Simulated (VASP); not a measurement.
# Timings for EuMo: PBE and r²SCAN

The system is a crystal of composition EuMo. A run at the r²SCAN level (2 atoms, 6×6×6 k mesh) needed 8.9 min in VASP, with 1 MPI rank on an Intel Xeon Platinum 8259CL (Cascade Lake).

Cell: 2 atoms, space group Pm-3m, edges of 3.531 Å, angles of 90°, 22.02 Å³ per atom. Single points with populations, computed with VASP 6.6.1. Settings: plane waves to 520 eV with PAW (Eu, Mo_sv); spin-polarised. Each one ran with 1 MPI rank on an Intel Xeon Platinum 8259CL (Cascade Lake).

| Method | k mesh | Gap (eV) | Pressure (GPa) | Net moment (μB) | Wall time |
| --- | --- | --- | --- | --- | --- |
| PBE | 16×16×16 | none | 0.1 | 5.35 | 11 min |
| r²SCAN | 6×6×6 | none | 5.1 | 8.94 | 8.9 min |

No cost ratio is given, since the runs differ in settings.

The r²SCAN run was launched with `mpirun -np 1 vasp_std > vasp.out`.

Each time is the wall time of a single run on a host shared with other jobs, which makes it rough. Results belong to these settings; their convergence is not shown here.
